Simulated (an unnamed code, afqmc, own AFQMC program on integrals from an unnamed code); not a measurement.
# Si3H5 at 14 levels of theory: results, times and hardware

Si3H5 has 8 atoms, and is taken here as neutral and with spin multiplicity 2. A run at the AFQMC/CISD/def2-TZVP level (141 basis functions) finished in afqmc, on one NVIDIA H100 GPU and 2 threads of an AMD EPYC 7R13 (Zen 3), building on an earlier run.

Neighbour distances: Si–Si 2.30 to 2.39 Å, Si–H 1.48 to 1.51 Å. Single points, computed with the unnamed code. Settings: unrestricted; no search from other starts. Each run used 4 threads of an AMD EPYC 7B13 (Zen 3).

| Method | Basis | Energy (hartree) | Correlation energy (hartree) | Wall time | Notes |
| --- | --- | --- | --- | --- | --- |
| BLYP-D4 | def2-TZVP (141 functions) | −871.42639 | – | 1.4 s | started from an earlier run |
| revPBE-D4 | def2-TZVP (141 functions) | −871.27468 | – | 1.3 s | started from an earlier run |
| r²SCAN-D4 | def2-TZVP (141 functions) | −871.35049 | – | 2.8 s | started from an earlier run |
| HF | STO-3G (32 functions) | −859.60605 | – | 0.15 s |  |
| B3LYP-D4 | def2-TZVP (141 functions) | −871.50271 | – | 1.8 s | started from an earlier run |
| PBE0-D4 | def2-TZVP (141 functions) | −871.06849 | – | 1.9 s | started from an earlier run |
| ωB97M-V | def2-TZVP (141 functions) | −871.34166 | – | 4.9 s | started from an earlier run |
| MP2 | def2-TZVP (141 functions) | −869.98087 | −0.33045 | 1.1 s | 15 frozen orbitals; started from an earlier run |
| RPA@PBE | def2-TZVP (141 functions) | −870.27028 | −0.67034 | 1.9 s | 15 frozen orbitals; started from an earlier run |
| CCSD(T) | def2-TZVPD (174 functions) | −870.06130 | −0.41041 | 29 s | 15 frozen orbitals; started from an earlier run |

No ratio to BLYP-D4/def2-TZVP is drawn for the higher levels, because of different settings or a start from an earlier run.

Another geometry was used too. Neighbour distances: Si–Si 2.32 to 2.40 Å, Si–H 1.49 to 1.51 Å. Single point, computed with afqmc (an in-house AFQMC program). Settings: def2-TZVP (141 functions); unrestricted; 17 correlated electrons; integrals made beforehand. AFQMC/CISD (phaseless, with the CISD trial state; statistical error 0.43 millihartree) result: energy −870.05961 hartree.

The geometry is the same as just above. Single points, run with the unnamed code. Settings: unrestricted.

| Method | Basis | Energy (hartree) | Correlation energy (hartree) | Wall time | Hardware | Notes |
| --- | --- | --- | --- | --- | --- | --- |
| PBE | def2-TZVP (141 functions) | −870.97712 | – | 3.9 s | 1 thread, AMD EPYC 7R13 (Zen 3) |  |
| B2PLYP | def2-TZVP (141 functions) | −871.04649 | – | 9.0 s | 1 thread, AMD EPYC 7R13 (Zen 3) | 15 frozen orbitals |
| CCSD(T) | def2-TZVPP (196 functions) | −870.07490 | −0.42302 | 9.5 s | 1 × NVIDIA H100 + 1 thread, AMD EPYC 7R13 (Zen 3) | 15 frozen orbitals |

No ratio to PBE/def2-TZVP is drawn for B2PLYP/def2-TZVP or CCSD(T)/def2-TZVPP, because of different hardware or settings or searches for a lower state.

Neighbour distances at the start: Si–Si 2.34 Å, Si–H 1.47 Å. Geometry optimisation, computed with the unnamed code. Settings: def2-SVP (79 functions); unrestricted. PBE0 took 26 s on one NVIDIA H100 GPU and 1 thread of an AMD EPYC 7R13 (Zen 3). Result: energy −870.75951 hartree, dipole 0.48 D.

The AFQMC/CISD/def2-TZVP run was launched with `afqmc ham --method phaseless --trial cisd --walkers 700 --populations 10 --least-time 60 --time-step 0.005 --steps-per-block 50 --equilibration-blocks 28 --max-blocks 4000 --target-error 0.00024 --factor-cut 1e-05 --start spin_pure --seed 1026 --release-times 0.24,0.51,0.99,1.5 --release-step 0.03 --release-every 4 --taylor-order 6`.

Times are wall-clock times, each measured once on a shared host, where other jobs can slow it. Other jobs may have used the GPU too. The unnamed code was a development build of December 2026, and later builds may differ in speed. Unless noted, its times include a search for a lower state from other starts. The results hold for the settings shown, and need not be converged.
